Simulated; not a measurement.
# Timings for Al7BN8: PBEsol and HSE06

The system is a periodic cell of composition Al7BN8. A run at the HSE06 level (96 atoms, 1×1×1 k mesh) took 2.8 min, on 7 threads of an Arm Neoverse V2. Every run below took under five minutes.

Cell: 96 atoms, space group P1, edges of 9.095, 10.573 and 9.802 Å, angles of 90°, 9.82 Å³ per atom. Single point with forces, populations and analysis of states, run with an electronic-structure code. Settings: plane waves to 420 eV with PAW; a 1×1×1 k mesh; no spin polarisation. HSE06 took 2.8 min on 7 threads of an Arm Neoverse V2. Result: gap 5.67 eV, largest force 0.304 eV/Å.

Starting cell: 96 atoms, space group P1, edges of 9.135, 10.548 and 9.780 Å, angles of 90°, 9.82 Å³ per atom. Relaxation of the atoms and part of the cell, run with an electronic-structure code. Further output: populations. Settings: plane waves to 420 eV with PAW; a 1×1×1 shifted k mesh; no spin polarisation. PBEsol took 51 s on 7 threads of an Arm Neoverse V2. Result: relaxed volume 9.82 Å³/atom, gap 5.38 eV.

Each time is the wall time of a single run on a host shared with other jobs, which makes it rough. The program was a development build of December 2026, and later builds may differ in speed. Gaps are read on the k mesh, which can miss the band edges. The results hold for the settings shown, and need not be converged.
